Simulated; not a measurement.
# CH2BF3 at 11 levels of theory: results, times and hardware

CH2BF3 has 7 atoms, and is taken here with a charge of +1 and with spin multiplicity 2. A run at the CCSD(T)/def2-SVP level (80 basis functions) needed 1.7 min, on 1 thread of an Arm Neoverse V2. Every run below took under five minutes.

Neighbour distances: C–F 1.34 to 1.36 Å, B–C 1.60 Å, B–H 1.19 Å. Single points, run with an electronic-structure code. Settings: def2-SVP (80 functions); unrestricted. Hardware for each run: 1 thread of an Arm Neoverse V2.

| Method | Energy (hartree) | Correlation energy (hartree) | Wall time | Notes |
| --- | --- | --- | --- | --- |
| PBE | −362.56108 | – | 12 s |  |
| revPBE | −362.81588 | – | 13 s |  |
| r²SCAN | −362.75494 | – | 25 s |  |
| HF | −361.24009 | – | 6.6 s |  |
| B3LYP | −362.91615 | – | 13 s |  |
| HSE06 | −362.53246 | – | 16 s |  |
| ωB97M-V | −362.79979 | – | 96 s |  |
| PBE-QIDH | −362.39377 | – | 21 s | 5 frozen orbitals |
| MP2 | −362.00251 | −0.76242 | 9.0 s | 5 frozen orbitals |
| RPA@PBE | −362.36348 | −1.18979 | 21 s | 5 frozen orbitals |
| CCSD(T) | −362.04697 | −0.80688 | 1.7 min | 5 frozen orbitals |

No ratio to PBE is drawn for the higher levels, because of different settings or searches for a lower state. MP2 gives 94 % of the correlation energy of CCSD(T).

The CCSD(T) run was launched with `dft run in.yaml --threads 1 --pin off --max-ram 2610MiB --events-out events.jsonl --progress --plain --runs-dir runs`.

Each time is the wall time of a single run on a shared host, where other jobs can slow it. The times of the program are those of a development build of December 2026. Unless noted, its times include a search for a lower state from other starts. The results hold for the settings shown, and need not be converged.
